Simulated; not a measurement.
SnSiH3Cl3 at 11 levels of theory: results, times and hardware

SnSiH3Cl3 (SMILES Cl[Si](Cl)(Cl)[SnH3]) has 8 atoms, and is taken here as neutral and with spin multiplicity 1. A run at the CCSD(T)/def2-TZVPP level (260 basis functions) took 5.8 min, on 4 threads of an Intel Xeon at 2.5 GHz.

Neighbour distances: Sn–Si 2.56 Å, Si–Cl 2.05 Å, Sn–H 1.70 Å. Single points, computed with an electronic-structure code. Settings: core potential. Each one ran with 4 threads of an Intel Xeon at 2.5 GHz.

Method     Basis                       Energy (hartree)  Correlation energy (hartree)  HOMO–LUMO gap (eV)  Dipole (D)  Wall time  Notes
LDA        def2-TZVPP (260 functions)  −1880.42694       –                             5.31                –           4.2 s
revPBE-D4  def2-TZVPP (260 functions)  −1886.14894       –                             5.47                –           6.5 s
B97M-V     def2-TZVPP (260 functions)  −1885.97334       –                             6.10                –           19 s
r²SCAN-D4  def2-TZVPP (260 functions)  −1886.36509       –                             6.05                1.52        13 s       also forces
HSE06-D4   def2-TZVPP (260 functions)  −1885.80533       –                             6.66                –           13 s
LC-ωPBE    def2-TZVPP (260 functions)  −1885.96461       –                             12.00               –           8.5 s
PBE0-D4    def2-TZVPP (260 functions)  −1885.83724       –                             7.42                –           12 s
PBE-QIDH   def2-TZVPP (260 functions)  −1885.29851       –                             –                   –           22 s       24 frozen orbitals
MP2        def2-QZVPP (452 functions)  −1884.07255       −1.29761                      –                   –           44 s       24 frozen orbitals
RPA@PBE    def2-TZVPP (260 functions)  −1884.27362       −1.62168                      –                   –           13 s       24 frozen orbitals
CCSD(T)    def2-TZVPP (260 functions)  −1883.84068       −1.11443                      –                   –           5.8 min    24 frozen orbitals

At the same numerical settings on the same kind of machine, PBE-QIDH/def2-TZVPP took about 5.1 times as long as LDA/def2-TZVPP, RPA@PBE/def2-TZVPP about 3.0 times and CCSD(T)/def2-TZVPP about 83 times. No ratio to LDA/def2-TZVPP is drawn for r²SCAN-D4/def2-TZVPP or MP2/def2-QZVPP, since the runs differ in settings.

The CCSD(T)/def2-TZVPP run was launched with:
    dft run in.yaml --threads 4 --pin off --events-out ev --progress --plain --max-ram 10444MiB

Each time is the wall time of a single run on a host shared with other jobs, which makes it rough. The program was a development build of December 2026, and later builds may differ in speed. Unless noted, its times include a search for a lower state from other starts. The results hold for the settings shown, and need not be converged.
